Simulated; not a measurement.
The cost of calculations on C8Nb

C8Nb has 9 atoms, and is taken here as neutral and with spin multiplicity 2. A run at the PBE0-D4/def2-TZVP level (288 basis functions) took 39 s, on 4 threads of an Arm Neoverse V2. Every run below took under a minute.

Neighbour distances: Nb–C 1.95 to 2.97 Å, C–C 1.30 to 1.31 Å. Single points, run with an electronic-structure code. Settings: def2-TZVP (288 functions); unrestricted; no search from other starts; core potential. Each one ran with 4 threads of an Arm Neoverse V2.

Method     Energy (hartree)  Wall time  Notes
PBE-D4     −361.22674        20 s       started from an earlier run
r²SCAN-D4  −361.41288        47 s       started from an earlier run
PBE0-D4    −361.15335        39 s

No ratio to PBE-D4 is drawn for r²SCAN-D4 or PBE0-D4, because of different settings or a start from an earlier run. ⟨S²⟩ of the unrestricted determinant reaches 1.79, against 0.75 for a pure spin state.

The PBE0-D4 run was launched with:
    dft run in.yaml --threads 4 --pin off --events-out ev --progress --plain --max-ram 4787MiB

Times are wall-clock times, each measured once on a host shared with other jobs, which makes it rough. The times of the program are those of a development build of December 2026. The results hold for the settings shown, and need not be converged.
